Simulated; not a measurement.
# How long does r²SCAN take for Sn2S3?

The system is a crystal of composition Sn2S3. A relaxation of cell and atoms at the r²SCAN level (5 atoms, 6×6×4 k mesh) needed 2.8 min, on 1 thread of an Arm Neoverse V2. Every run below took under five minutes.

Starting cell: 5 atoms, space group P-3m1, edges of 4.501, 4.501 and 7.004 Å, angles of 90°, 90° and 120°, 24.58 Å³ per atom. Relaxations of cell and atoms, computed with an electronic-structure code. Settings: a 6×6×4 k mesh; no spin polarisation.

| Method | Basis | Relaxed volume (Å³/atom) | Gap (eV) | Wall time | Hardware |
| --- | --- | --- | --- | --- | --- |
| PBE | PAW, 420 eV | 25.18 | none | 79 s | 1 thread, Arm Neoverse V1 |
| r²SCAN | PAW, 500 eV | 23.68 | none | 2.8 min | 1 thread, Arm Neoverse V2 |

No cost ratio is given, since the runs differ in hardware and settings.

The r²SCAN run was launched with `dft run input.yaml --threads 1 --pin off --max-ram 3072MiB --backend cpu --events-out ev --progress --plain --runs-dir out`.

Each time is the wall time of a single run on a shared host, where other jobs can slow it. The times of the program are those of a development build of December 2026. The results hold for the settings shown, and need not be converged.
